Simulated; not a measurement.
# How long does CCSD(T) take for CH6AlFOSi?

CH6AlFOSi (SMILES [CH3][AlH][SiH](O)F) has 11 atoms, and is taken here as neutral and with spin multiplicity 1. A run at the CCSD(T)/def2-TZVPP level (261 basis functions) finished in 1.9 min, on 4 threads of an Arm Neoverse V2.

Neighbour distances include: Al–Si 2.48 Å, Si–F 1.61 Å, Si–O 1.65 Å, Al–C 1.96 Å. Single points, computed with an electronic-structure code. Each one ran with 4 threads of an Arm Neoverse V2.

| Method | Basis | Energy (hartree) | Correlation energy (hartree) | HOMO–LUMO gap (eV) | Dipole (D) | Wall time | Notes |
| --- | --- | --- | --- | --- | --- | --- | --- |
| BLYP-D4 | def2-TZVPP (261 functions) | −748.89485 | – | 3.37 | – | 1.7 s |  |
| revPBE-D4 | def2-TZVPP (261 functions) | −748.75475 | – | 3.41 | – | 1.6 s |  |
| B97M-V | def2-TZVPP (261 functions) | −748.73547 | – | 3.70 | – | 6.5 s |  |
| r²SCAN-D4 | def2-TZVPP (261 functions) | −748.76903 | – | 3.84 | 2.53 | 3.5 s | also forces |
| BHLYP-D4 | def2-TZVPP (261 functions) | −748.84068 | – | 7.17 | – | 2.5 s |  |
| HSE06-D4 | def2-TZVPP (261 functions) | −748.44296 | – | 4.51 | – | 2.7 s |  |
| PBE0-D4 | def2-TZVPP (261 functions) | −748.46614 | – | 5.28 | – | 2.4 s |  |
| PBE-QIDH | def2-TZVPP (261 functions) | −748.26196 | – | – | – | 4.3 s | 13 frozen orbitals |
| MP2 | def2-QZVPP (491 functions) | −747.70407 | −0.93600 | – | – | 16 s | 13 frozen orbitals |
| RPA@PBE | def2-TZVPP (261 functions) | −748.09674 | −1.42138 | – | – | 5.0 s | 13 frozen orbitals |
| CCSD(T) | def2-TZVPP (261 functions) | −747.67678 | −0.93577 | – | – | 1.9 min | 13 frozen orbitals |

With matching settings and hardware, PBE-QIDH/def2-TZVPP took about 2.5 times as long as BLYP-D4/def2-TZVPP, RPA@PBE/def2-TZVPP about 2.9 times and CCSD(T)/def2-TZVPP about 69 times. No ratio to BLYP-D4/def2-TZVPP is drawn for r²SCAN-D4/def2-TZVPP or MP2/def2-QZVPP, since the runs differ in settings.

The CCSD(T)/def2-TZVPP run was launched with `dft run in.yaml --threads 4 --pin off --events-out ev --progress --plain --max-ram 10444MiB`.

Each time is the wall time of a single run on a host shared with other jobs, which makes it rough. The times of the program are those of a development build of December 2026. Unless noted, its times include a search for a lower state from other starts. The results hold for the settings shown, and need not be converged.
